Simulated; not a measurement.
# What HF and r²SCAN cost for C4H8GeSSi

C4H8GeSSi (SMILES SC1=CC=[C]([GeH3])[SiH2]1) has 15 atoms, and is taken here as neutral and with spin multiplicity 1. A run at the r²SCAN-D4/def2-SVP level (164 basis functions) needed 12 s, on 2 threads of an AMD EPYC (Zen 3).

Neighbour distances include: Ge–C 1.93 Å, C–S 1.75 Å, Si–C 1.88 to 1.90 Å, C–C 1.35 to 1.44 Å. Single points, computed with an electronic-structure code. Each run used 2 threads of an AMD EPYC (Zen 3).

| Method | Basis | Energy (hartree) | HOMO–LUMO gap (eV) | Wall time | Notes |
| --- | --- | --- | --- | --- | --- |
| r²SCAN-D4 | def2-SVP (164 functions) | −2921.13865 | 2.80 | 12 s | no search from other starts |
| HF | STO-3G (64 functions) | −2884.79231 | – | 3.3 s |  |

No cost ratio is given, since the runs differ in settings.

The r²SCAN-D4/def2-SVP run was launched with `dft run input.yaml --threads 2 --pin off --max-ram 5220MiB --events-out events.jsonl --progress --plain --runs-dir runs`.

Each time is the wall time of a single run on a host shared with other jobs, which makes it rough. The program was a development build of December 2026, and later builds may differ in speed. Unless noted, its times include a search for a lower state from other starts. The results hold for the settings shown, and need not be converged.
